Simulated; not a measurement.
# The cost of calculations on Ga3N3

Ga3N3 has 6 atoms, and is taken here with a charge of +1 and with spin multiplicity 2. A run at the B2PLYP/def2-TZVP level (237 basis functions) needed 48 s, on 4 threads of an Arm Neoverse V2, building on an earlier run. Every run below took under a minute.

Neighbour distances: Ga–Ga 2.69 Å, Ga–N 1.81 to 1.97 Å. Single points, run with an electronic-structure code. Settings: def2-TZVP (237 functions); unrestricted; no search from other starts; started from an earlier run. Hardware for each run: 4 threads of an Arm Neoverse V2.

| Method | Energy (hartree) | Wall time | Notes |
| --- | --- | --- | --- |
| PBE-D4 | −5937.41089 | 15 s | also forces |
| r²SCAN-D4 | −5938.32604 | 37 s |  |
| HF | −5932.75512 | 32 s |  |
| PBE0-D4 | −5937.48435 | 35 s |  |
| B2PLYP | −5937.20665 | 48 s | 30 frozen orbitals |

No ratio to PBE-D4 is drawn for r²SCAN-D4, PBE0-D4 or B2PLYP, since the runs differ in settings. ⟨S²⟩ of the unrestricted determinant reaches 3.00, against 0.75 for a pure spin state.

The B2PLYP run was launched with `dft run in.yaml --threads 4 --pin off --events-out ev --progress --plain --max-ram 8704MiB`.

Times are wall-clock times, each measured once on a host shared with other jobs, which makes it rough. The program was a development build of December 2026, and later builds may differ in speed. Results belong to these settings; their convergence is not shown here.
